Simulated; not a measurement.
# Timings for SnBr3F: LDA, CCSD(T) and more

SnBr3F (SMILES [F][Sn]([Br])([Br])[Br]) has 5 atoms, and is taken here as neutral and with spin multiplicity 1. A run at the CCSD(T)/def2-TZVPP level (225 basis functions) finished in 8.1 min, on 4 threads of an Arm Neoverse V1.

Neighbour distances: Sn–Br 2.43 Å, Sn–F 1.90 Å. Single points, run with an electronic-structure code. Settings: core potential. Hardware for each run: 4 threads of an Arm Neoverse V1.

| Method | Basis | Energy (hartree) | Correlation energy (hartree) | HOMO–LUMO gap (eV) | Dipole (D) | Wall time | Notes |
| --- | --- | --- | --- | --- | --- | --- | --- |
| LDA | def2-TZVPP (225 functions) | −8025.20430 | – | 3.41 | – | 1.7 s |  |
| BLYP-D4 | def2-TZVPP (225 functions) | −8036.86929 | – | 3.46 | – | 2.9 s |  |
| B97M-V | def2-TZVPP (225 functions) | −8035.41709 | – | 4.30 | – | 13 s |  |
| r²SCAN-D4 | def2-TZVPP (225 functions) | −8036.84050 | – | 4.07 | 1.41 | 7.5 s | also forces |
| CAM-B3LYP-D4 | def2-TZVPP (225 functions) | −8037.18178 | – | 7.99 | – | 7.5 s |  |
| HSE06-D4 | def2-TZVPP (225 functions) | −8035.87273 | – | 4.96 | – | 7.0 s |  |
| PBE0-D4 | def2-TZVPP (225 functions) | −8035.86455 | – | 5.72 | – | 6.5 s |  |
| B2PLYP | def2-TZVPP (225 functions) | −8035.42949 | – | – | – | 10 s | 32 frozen orbitals |
| MP2 | def2-QZVPP (406 functions) | −8033.00008 | −2.57007 | – | – | 29 s | 32 frozen orbitals |
| RPA@PBE | def2-TZVPP (225 functions) | −8032.17392 | −1.98712 | – | – | 8.0 s | 32 frozen orbitals |
| CCSD(T) | def2-TZVPP (225 functions) | −8031.69480 | −1.42150 | – | – | 8.1 min | 32 frozen orbitals |

On like hardware and at like settings, B2PLYP/def2-TZVPP took about 5.9 times as long as LDA/def2-TZVPP, RPA@PBE/def2-TZVPP about 4.7 times and CCSD(T)/def2-TZVPP about 290 times. No ratio to LDA/def2-TZVPP is drawn for r²SCAN-D4/def2-TZVPP or MP2/def2-QZVPP, since the runs differ in settings.

The CCSD(T)/def2-TZVPP run was launched with `dft run in.yaml --threads 4 --pin off --events-out ev --progress --plain --max-ram 11315MiB`.

Each time is the wall time of a single run on a host shared with other jobs, which makes it rough. The program was a development build of December 2026, and later builds may differ in speed. Unless noted, its times include a search for a lower state from other starts. Results belong to these settings; their convergence is not shown here.
